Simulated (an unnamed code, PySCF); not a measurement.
# How long does PBE0 take for C3H8GeO2Si?

C3H8GeO2Si (SMILES C#C[SiH](OC)[O][GeH3]) has 15 atoms, and is taken here as neutral and with spin multiplicity 1. An NMR calculation at the PBE0/pcSseg-1 level (190 basis functions) took 35 s in PySCF, on 1 thread of an Arm Neoverse V1.

Neighbour distances include: Ge–O 1.73 Å, Si–O 1.62 to 1.63 Å, Si–C 1.86 Å, C–O 1.39 Å. Single points, computed with the unnamed code. Each one ran with 4 threads of an Arm Neoverse V1.

| Method | Basis | Energy (hartree) | Notes |
| --- | --- | --- | --- |
| r²SCAN-D4 | def2-SVP (160 functions) | −2635.35829 | no search from other starts |
| HF | STO-3G (60 functions) | −2601.91383 |  |

Another geometry was used too. Neighbour distances include: Ge–O 1.74 Å, Si–O 1.62 to 1.63 Å, Si–C 1.86 Å, C–O 1.40 Å. NMR calculation with field gradients, run with PySCF 2.14.0 (with in-house routines). Settings: pcSseg-1 (190 functions); density fitting. PBE0 took 35 s on 1 thread of an Arm Neoverse V1. Result: mean C shielding 107.6 ppm, mean H shielding 27.59 ppm, HOMO–LUMO gap 8.10 eV.

The r²SCAN-D4/def2-SVP run was launched with `dft run input.yaml --threads 4 --pin off --max-ram 7830MiB --events-out events.jsonl --progress --plain --runs-dir runs`.

Each time is the wall time of a single run on a shared host, where other jobs can slow it. The results hold for the settings shown, and need not be converged.
